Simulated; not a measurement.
# The cost of calculations on C2H6AlClS

C2H6AlClS has 11 atoms, and is taken here as neutral and with spin multiplicity 1. A run at the r²SCAN-D4/def2-SVP level (112 basis functions) finished in 1.2 s, on 2 threads of an Intel Xeon 6975P-C (Granite Rapids). Every run below took under ten seconds.

Neighbour distances include: Al–Cl 2.24 Å, Al–S 2.46 Å, C–Cl 1.85 Å, C–S 1.88 Å. Single points, run with an electronic-structure code. Each one ran with 2 threads of an Intel Xeon 6975P-C (Granite Rapids).

| Method | Basis | Energy (hartree) | HOMO–LUMO gap (eV) | Wall time | Notes |
| --- | --- | --- | --- | --- | --- |
| r²SCAN-D4 | def2-SVP (112 functions) | −1180.08887 | 5.24 | 1.2 s | no search from other starts |
| HF | STO-3G (43 functions) | −1165.06442 | – | 0.18 s |  |

No cost ratio is given, since the runs differ in settings.

The r²SCAN-D4/def2-SVP run was launched with `dft run input.yaml --threads 2 --pin off --max-ram 5220MiB --events-out events.jsonl --progress --plain --runs-dir runs`.

Each time is the wall time of a single run on a shared host, where other jobs can slow it. The times of the program are those of a development build of December 2026. Unless noted, its times include a search for a lower state from other starts. Results belong to these settings; their convergence is not shown here.
